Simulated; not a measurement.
The cost of calculations on Ti3TaGe8

The system is a crystal of composition Ti3TaGe8. A run at the r²SCAN level (12 atoms, 6×6×8 k mesh) finished in 5.1 min, on 4 threads of an Arm Neoverse V2. Every run below took under ten minutes.

Cell: 12 atoms, space group C222, edges of 6.193, 6.193 and 5.071 Å, angles of 90°, 90° and 91.1°, 16.20 Å³ per atom. Single points with forces and stress, computed with an electronic-structure code. Settings: no spin polarisation. Each one ran with 4 threads of an Arm Neoverse V2.

Method  Basis        k mesh  Gap (eV)  Pressure (GPa)  Largest force (eV/Å)  Wall time  Notes
PBE     PAW, 420 eV  4×4×4   none      0.0             0.015                 9.2 s
r²SCAN  PAW, 500 eV  6×6×8   none      −2.8            0.070                 5.1 min    also bands on a path, DOS, populations and fields on a grid

No ratio is drawn from the two times, since the runs differ in settings.

The r²SCAN run was launched with:
    dft run input.yaml --threads 4 --pin off --max-ram 8192MiB --backend cpu --events-out ev --progress --plain --runs-dir out

Each time is the wall time of a single run on a shared host, where other jobs can slow it. The times of the program are those of a development build of December 2026. Results belong to these settings; their convergence is not shown here.
